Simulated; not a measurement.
SiPH5OF at 4 levels of theory: results, times and hardware

SiPH5OF (SMILES O[SiH](F)[PH3+]) has 9 atoms, and is taken here with a charge of +1 and with spin multiplicity 1. A run at the CCSD(T)/def2-SVP level (89 basis functions) finished in 6.0 s, on 1 thread of an Intel Xeon Platinum 8259CL (Cascade Lake). Every run below took under a minute.

Neighbour distances include: Si–P 2.31 Å, Si–F 1.60 Å, Si–O 1.61 Å, P–H 1.41 Å. Single points, computed with an electronic-structure code. Hardware for each run: 1 thread of an Intel Xeon Platinum 8259CL (Cascade Lake).

Method   Basis                       Energy (hartree)  Correlation energy (hartree)  HOMO–LUMO gap (eV)  Wall time  Notes
PBE0     def2-TZVPD (211 functions)  −808.43239        –                             8.77                12 s       also forces
MP2      def2-TZVPP (216 functions)  −807.62155        −0.75615                      –                   8.4 s      12 frozen orbitals
CCSD(T)  def2-SVP (89 functions)     −807.03952        −0.63922                      –                   6.0 s      12 frozen orbitals

No ratio to PBE0/def2-TZVPD is drawn for MP2/def2-TZVPP or CCSD(T)/def2-SVP, since the runs differ in settings.

Another geometry was used too. Neighbour distances include: Si–P 2.32 Å, Si–F 1.59 Å, Si–O 1.59 Å, P–H 1.37 to 1.38 Å. Single point, run with an electronic-structure code. Settings: def2-SVP (89 functions); no search from other starts. r²SCAN-D4 took 2.4 s on 1 thread of an Intel Xeon Platinum 8259CL (Cascade Lake). Result: energy −808.27194 hartree, HOMO–LUMO gap 7.32 eV.

The CCSD(T)/def2-SVP run was launched with:
    dft run input.yaml --threads 1 --pin off --max-ram 2610MiB --events-out events.jsonl --progress --plain --runs-dir runs

Each time is the wall time of a single run on a shared host, where other jobs can slow it. The program was a development build of December 2026, and later builds may differ in speed. Unless noted, its times include a search for a lower state from other starts. Results belong to these settings; their convergence is not shown here.
